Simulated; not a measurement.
# The cost of calculations on C2H10BNSi

C2H10BNSi has 15 atoms, and is taken here as neutral and with spin multiplicity 1. A run at the CCSD(T)/def2-TZVPP level (306 basis functions) needed 17 min, on 4 threads of an Arm Neoverse V1.

Neighbour distances include: B–Si 2.01 Å, C–N 1.49 Å, B–N 1.62 Å, B–C 1.57 to 1.59 Å. Single points, run with an electronic-structure code. Each one ran with 4 threads of an Arm Neoverse V1.

| Method | Basis | Energy (hartree) | Correlation energy (hartree) | HOMO–LUMO gap (eV) | Dipole (D) | Wall time | Notes |
| --- | --- | --- | --- | --- | --- | --- | --- |
| BLYP-D4 | def2-TZVPP (306 functions) | −451.31381 | – | 5.25 | – | 3.0 s |  |
| revPBE-D4 | def2-TZVPP (306 functions) | −451.31203 | – | 5.38 | – | 3.0 s |  |
| B97M-V | def2-TZVPP (306 functions) | −451.31973 | – | 5.85 | – | 13 s |  |
| r²SCAN-D4 | def2-TZVPP (306 functions) | −451.26207 | – | 6.21 | 4.18 | 7.0 s | also forces |
| HSE06-D4 | def2-TZVPP (306 functions) | −451.05717 | – | 6.60 | – | 4.5 s |  |
| PBE0-D4 | def2-TZVPP (306 functions) | −451.07496 | – | 7.37 | – | 4.3 s |  |
| ωB97X-V | def2-TZVPP (306 functions) | −451.29929 | – | 11.56 | – | 12 s |  |
| PBE-QIDH | def2-TZVPP (306 functions) | −450.95794 | – | – | – | 9.0 s | 9 frozen orbitals |
| MP2 | def2-QZVPP (598 functions) | −450.55927 | −0.86405 | – | – | 41 s | 9 frozen orbitals |
| RPA@PBE | def2-TZVPP (306 functions) | −451.02915 | −1.40384 | – | – | 8.0 s | 9 frozen orbitals |
| CCSD(T) | def2-TZVPP (306 functions) | −450.58469 | −0.90586 | – | – | 17 min | 9 frozen orbitals |

On like hardware and at like settings, PBE-QIDH/def2-TZVPP took about 3.0 times as long as BLYP-D4/def2-TZVPP, RPA@PBE/def2-TZVPP about 2.7 times and CCSD(T)/def2-TZVPP about 340 times. No ratio to BLYP-D4/def2-TZVPP is drawn for r²SCAN-D4/def2-TZVPP or MP2/def2-QZVPP, since the runs differ in settings.

The CCSD(T)/def2-TZVPP run was launched with `dft run in.yaml --threads 4 --pin off --events-out ev --progress --plain --max-ram 10444MiB`.

Times are wall-clock times, each measured once on a shared host, where other jobs can slow it. The times of the program are those of a development build of December 2026. Unless noted, its times include a search for a lower state from other starts. The results hold for the settings shown, and need not be converged.
